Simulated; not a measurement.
# How long does HSE06 take for K8Mg8SiF24?

The system is a supercell of composition K8Mg8SiF24 with a charge of −1 per cell. A run at the HSE06 level (41 atoms, 1×1×1 shifted k mesh) took 10 s, on one NVIDIA GB200 GPU and 8 threads of an Arm Neoverse V2.

Cell: 41 atoms, edges of 7.983 Å, angles of 90°, 12.41 Å³ per atom. Single point with forces, populations and analysis of states, computed with an electronic-structure code. Settings: plane waves to 420 eV with PAW; a 1×1×1 shifted k mesh; spin-polarised; symmetry off; total moment held. HSE06 took 10 s on one NVIDIA GB200 GPU and 8 threads of an Arm Neoverse V2. Result: gap 2.31 eV, largest force 0.208 eV/Å, net moment 1.00 μB.

Starting cell: 41 atoms, edges of 7.983 Å, angles of 90°, 12.41 Å³ per atom. Its atoms' positions may differ from those above. Relaxation of the atoms, run with an electronic-structure code. Further output: populations and fields on a grid. Settings: plane waves to 420 eV with PAW; a 1×1×1 shifted k mesh; spin-polarised; symmetry off. PBEsol took 2.2 min on 8 threads of an Arm Neoverse V1. Result: gap 0.88 eV, net moment 3.00 μB.

The HSE06 run was launched with `dft run in.yaml --threads 8 --pin off --max-ram 118750MiB --runs-dir r --events-out ev --progress --plain --backend cuda --devices 0, --max-vram 170GiB`.

Times are wall-clock times, each measured once on a host shared with other jobs, which makes it rough. Other jobs may have used the GPU too. The times of the program are those of a development build of December 2026. With spin, its times can include a search for a lower state. Gaps lie between the cell's highest filled and lowest empty level on the k mesh. The 1×1×1 mesh is coarse, and a denser one would cost more. Results belong to these settings; their convergence is not shown here.
